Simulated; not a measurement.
The cost of calculations on SrP2

The system is a crystal of composition SrP2. A run at the r²SCAN level (3 atoms, 10×10×10 k mesh) took 16 s, on 1 thread of an Intel Xeon Platinum 8488C (Sapphire Rapids). Every run below took under a minute.

Cell: 3 atoms, space group Cmmm, edges of 4.577, 4.577 and 4.098 Å, angles of 90°, 90° and 125.9°, 23.17 Å³ per atom. Single points with forces and stress, computed with an electronic-structure code. Settings: a 10×10×10 k mesh; no spin polarisation. Each one ran with 1 thread of an Intel Xeon Platinum 8488C (Sapphire Rapids).

Method  Basis        Gap (eV)  Pressure (GPa)  Largest force (eV/Å)  Wall time  Notes
PBE     PAW, 420 eV  none      0.0             0.002                 41 s       also bands on a path, DOS, Bader charges, populations and fields on a grid
r²SCAN  PAW, 500 eV  none      −0.6            0.181                 16 s

No cost ratio is given, since the runs differ in settings.

The r²SCAN run was launched with:
    dft run input.yaml --threads 1 --pin off --max-ram 2560MiB --backend cpu --events-out ev --progress --plain --runs-dir out

Each time is the wall time of a single run on a host shared with other jobs, which makes it rough. The times of the program are those of a development build of December 2026. Results belong to these settings; their convergence is not shown here.
